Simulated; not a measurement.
# How long does CCSD(T) take for AlSiHS2?

AlSiHS2 (SMILES [S]1[AlH-]2[S+]=[Si]12) has 5 atoms, and is taken here as neutral and with spin multiplicity 1. A run at the CCSD(T)/def2-TZVP level (154 basis functions) finished in 72 s, on 1 thread of an AMD EPYC (Zen 3). Every run below took under five minutes.

Neighbour distances: Si–S 2.20 Å, Al–S 2.18 Å, Al–Si 2.82 Å, Al–H 1.58 Å. Single points, computed with an electronic-structure code. Each one ran with 1 thread of an AMD EPYC (Zen 3).
- PBE0 (def2-TZVPD, 187 functions; also forces): 29 s; energy −1328.55482 hartree, HOMO–LUMO gap 4.27 eV, dipole 1.03 D
- CCSD(T) (def2-TZVP, 154 functions; 20 frozen orbitals): 72 s; energy −1327.22435 hartree, correlation energy −0.57133 hartree

No ratio is drawn from the two times, since the runs differ in settings.

Another geometry was used too. Neighbour distances: Si–S 2.24 Å, Al–S 2.20 Å, Al–Si 2.76 Å, Al–H 1.52 Å. Single point, run with an electronic-structure code. Settings: def2-SVP (77 functions); no search from other starts. r²SCAN-D4 took 6.0 s on 1 thread of an AMD EPYC (Zen 3). Result: energy −1328.49873 hartree.

The CCSD(T)/def2-TZVP run was launched with `dft run input.yaml --threads 1 --pin off --max-ram 2610MiB --events-out events.jsonl --progress --plain --runs-dir runs`.

Each time is the wall time of a single run on a shared host, where other jobs can slow it. The program was a development build of December 2026, and later builds may differ in speed. Unless noted, its times include a search for a lower state from other starts. Results belong to these settings; their convergence is not shown here.
